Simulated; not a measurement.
# What PBE and CCSD(T) cost for CH4B5O

CH4B5O has 11 atoms, and is taken here with a charge of −1 and with spin multiplicity 1. A run at the CCSD(T)/def2-SVPD level (175 basis functions) needed 27 s, on 4 threads of an AMD EPYC 9B14, building on an earlier run. Every run below took under a minute.

Neighbour distances: C–O 1.17 Å, B–C 1.44 Å, B–B 1.68 to 1.81 Å, B–H 1.20 to 1.21 Å. Single points, computed with an electronic-structure code. Settings: no search from other starts. Each run used 4 threads of an AMD EPYC 9B14.

| Method | Basis | Energy (hartree) | Correlation energy (hartree) | HOMO–LUMO gap (eV) | Wall time | Notes |
| --- | --- | --- | --- | --- | --- | --- |
| PBE-D4 | def2-TZVPD (298 functions) | −239.78582 | – | 1.75 | 2.9 s | started from an earlier run; also forces |
| revPBE-D4 | def2-TZVPD (298 functions) | −240.07450 | – | 1.75 | 2.4 s | started from an earlier run |
| r²SCAN-D4 | def2-TZVPD (298 functions) | −239.96255 | – | 1.99 | 4.1 s | started from an earlier run |
| HF | STO-3G (39 functions) | −235.22766 | – | 9.77 | 0.15 s |  |
| BHLYP-D4 | def2-TZVPD (298 functions) | −239.94436 | – | 5.20 | 8.0 s | started from an earlier run |
| CAM-B3LYP-D4 | def2-TZVPD (298 functions) | −239.94056 | – | 5.68 | 9.0 s | started from an earlier run |
| PBE0-D4 | def2-TZVPD (298 functions) | −239.79936 | – | 3.47 | 4.0 s | started from an earlier run |
| MP2 | def2-TZVPD (298 functions) | −239.44098 | −0.95539 | – | 6.0 s | 7 frozen orbitals; started from an earlier run |
| CCSD(T) | def2-SVPD (175 functions) | −239.12676 | −0.89686 | – | 27 s | 7 frozen orbitals; started from an earlier run |

No ratio to PBE-D4/def2-TZVPD is drawn for the higher levels, since the runs differ in settings. The highest filled level lies above zero in at least one run, where the extra charge is then held only by the finite basis.

The CCSD(T)/def2-SVPD run was launched with `dft run in.yaml --threads 4 --pin off --events-out ev --progress --plain --max-ram 4787MiB`.

Times are wall-clock times, each measured once on a host shared with other jobs, which makes it rough. The program was a development build of December 2026, and later builds may differ in speed. The results hold for the settings shown, and need not be converged.
